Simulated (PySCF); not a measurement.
# Timings for CeOF: TPSS and ωB97X

CeOF has 3 atoms, and is taken here as neutral and with spin multiplicity 1. A run at the ωB97X level (61 basis functions) needed 1.9 s in PySCF, on 2 threads of an Arm Neoverse V2, building on an earlier run. Every run below took under ten seconds.

Neighbour distances: Ce–F 2.13 Å, Ce–O 1.89 Å. Single points with forces, computed with PySCF 2.14.0. Settings: Ce lcecp-1-SVP with ECP47, O def2-SVP, F def2-SVP (61 functions); density fitting; one f electron in the core, outside the multiplicity; started from an earlier run. Each run used 2 threads of an Arm Neoverse V2.

| Method | Energy (hartree) | HOMO–LUMO gap (eV) | Dipole (D) | Wall time |
| --- | --- | --- | --- | --- |
| TPSS | −207.29326 | 2.87 | 7.15 | 2.2 s |
| ωB97X | −207.21667 | 8.55 | 7.94 | 1.9 s |

No cost ratio is given, because of a start from an earlier run.

The ωB97X run was launched with `OMP_NUM_THREADS=2 python run.py`.

Each time is the wall time of a single run on a shared host, where other jobs can slow it. The results hold for the settings shown, and need not be converged.
